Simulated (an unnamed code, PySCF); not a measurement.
# C6H5NO: results and run times by method

C6H5NO (SMILES O=Cc1ccncc1) has 13 atoms, and is taken here as neutral and with spin multiplicity 1.

Neighbour distances: C–O 1.20 Å, C–N 1.33 Å, C–C 1.38 to 1.48 Å, C–H 1.08 to 1.11 Å. NMR calculations, run with PySCF 2.14.0 (with in-house routines). Settings: pcSseg-2 (358 functions); density fitting. Each run used 1 thread of an Arm Neoverse V1.

| Method | Mean C shielding (ppm) | Mean H shielding (ppm) | HOMO–LUMO gap (eV) | Wall time | Notes |
| --- | --- | --- | --- | --- | --- |
| KT3 | 38.8 | 22.92 | 3.12 | 88 s |  |
| B97-2 | 31.6 | 22.71 | 5.02 | 60 s |  |
| PBE0 | 29.0 | 22.52 | 5.34 | 65 s | also field gradients |
| ωB97X-D | 27.6 | 22.63 | 9.00 | 78 s |  |

On like hardware and at like settings, ωB97X-D took about 0.90 times as long as KT3. A ratio under one can come from fewer iterations or a quieter host. No ratio to KT3 is drawn for PBE0, since the runs differ in settings.

Another geometry was used too. Neighbour distances: C–O 1.21 Å, C–N 1.33 to 1.34 Å, C–C 1.39 to 1.49 Å, C–H 1.09 to 1.12 Å. Single points, computed with the unnamed code. Hardware for each run: 2 threads of an Arm Neoverse V1.

| Method | Basis | Energy (hartree) | Correlation energy (hartree) | Notes |
| --- | --- | --- | --- | --- |
| MP2 | def2-TZVPP (318 functions) | −360.90819 | −1.35640 | 8 frozen orbitals |
| CCSD(T) | def2-SVP (137 functions) | −360.34002 | −1.19381 | 8 frozen orbitals |

Another geometry was used too. Neighbour distances: C–O 1.20 Å, C–N 1.32 Å, C–C 1.39 to 1.47 Å, C–H 1.08 to 1.11 Å. Single point, run with the unnamed code. Settings: def2-SVP (137 functions); no search from other starts. r²SCAN-D4 result: energy −361.13709 hartree, HOMO–LUMO gap 3.20 eV.

The MP2/def2-TZVPP run was launched with `dft run input.yaml --threads 2 --pin off --max-ram 5220MiB --events-out events.jsonl --progress --plain --runs-dir runs`.

Each time is the wall time of a single run on a shared host, where other jobs can slow it. The results hold for the settings shown, and need not be converged.
